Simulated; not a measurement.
# How long does r²SCAN take for C3H5FGeN2?

C3H5FGeN2 (SMILES Fc1c[nH]n[c]1[GeH3]) has 12 atoms, and is taken here as neutral and with spin multiplicity 1. A run at the r²SCAN-D4/def2-SVP level (141 basis functions) took 10 s, on 2 threads of an Intel Xeon at 2.5 GHz (Skylake/Cascade Lake).

Neighbour distances include: Ge–C 1.93 Å, C–F 1.34 Å, N–N 1.33 Å, C–N 1.32 to 1.35 Å. Single points, computed with an electronic-structure code. Hardware for each run: 2 threads of an Intel Xeon at 2.5 GHz (Skylake/Cascade Lake).
- r²SCAN-D4 (def2-SVP, 141 functions; no search from other starts): 10 s; energy −2402.95415 hartree, HOMO–LUMO gap 5.56 eV
- HF (STO-3G, 53 functions): 3.3 s; energy −2372.38170 hartree

No cost ratio is given, since the runs differ in settings. A busy host probably lengthened the run of HF/STO-3G.

The r²SCAN-D4/def2-SVP run was launched with `dft run input.yaml --threads 2 --pin off --max-ram 5220MiB --events-out events.jsonl --progress --plain --runs-dir runs`.

Times are wall-clock times, each measured once on a host shared with other jobs, which makes it rough. The program was a development build of December 2026, and later builds may differ in speed. Unless noted, its times include a search for a lower state from other starts. Results belong to these settings; their convergence is not shown here.
